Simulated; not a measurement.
# How long does r²SCAN take for C6H9Br?

C6H9Br (SMILES CCC1C=CC1Br) has 16 atoms, and is taken here as neutral and with spin multiplicity 1. A run at the r²SCAN-D4/def2-SVP level (161 basis functions) finished in 2.4 s, on 4 threads of an Arm Neoverse V1. Every run below took under ten seconds.

Neighbour distances: C–Br 1.96 Å, C–C 1.33 to 1.55 Å, C–H 1.07 to 1.09 Å. Single points, computed with an electronic-structure code. Each run used 4 threads of an Arm Neoverse V1.

| Method | Basis | Energy (hartree) | Wall time | Notes |
| --- | --- | --- | --- | --- |
| r²SCAN-D4 | def2-SVP (161 functions) | −2807.52424 | 2.4 s | no search from other starts |
| HF | STO-3G (57 functions) | −2774.29294 | 0.26 s |  |

No ratio is drawn from the two times, since the runs differ in settings.

The r²SCAN-D4/def2-SVP run was launched with `dft run input.yaml --threads 4 --pin off --max-ram 7830MiB --events-out events.jsonl --progress --plain --runs-dir runs`.

Times are wall-clock times, each measured once on a host shared with other jobs, which makes it rough. The program was a development build of December 2026, and later builds may differ in speed. Unless noted, its times include a search for a lower state from other starts. Results belong to these settings; their convergence is not shown here.
